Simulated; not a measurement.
# The cost of calculations on Ge5S5

Ge5S5 has 10 atoms, and is taken here with a charge of −1 and with spin multiplicity 2. A run at the PBE0-D4/def2-SVP level (250 basis functions) took 28 s, on 4 threads of an Arm Neoverse V1, building on an earlier run. Every run below took under a minute.

Neighbour distances: Ge–Ge 2.67 Å, Ge–S 2.11 to 2.75 Å. Single points, run with an electronic-structure code. Settings: def2-SVP (250 functions); unrestricted; no search from other starts; started from an earlier run. Each run used 4 threads of an Arm Neoverse V1.

| Method | Energy (hartree) | Wall time | Notes |
| --- | --- | --- | --- |
| PBE-D4 | −12372.09228 | 17 s | also forces |
| r²SCAN-D4 | −12374.31163 | 45 s |  |
| PBE0-D4 | −12372.48358 | 28 s |  |

No ratio to PBE-D4 is drawn for r²SCAN-D4 or PBE0-D4, since the runs differ in settings.

The PBE0-D4 run was launched with `dft run in.yaml --threads 4 --pin off --events-out ev --progress --plain --max-ram 6963MiB`.

Each time is the wall time of a single run on a host shared with other jobs, which makes it rough. The times of the program are those of a development build of December 2026. Results belong to these settings; their convergence is not shown here.
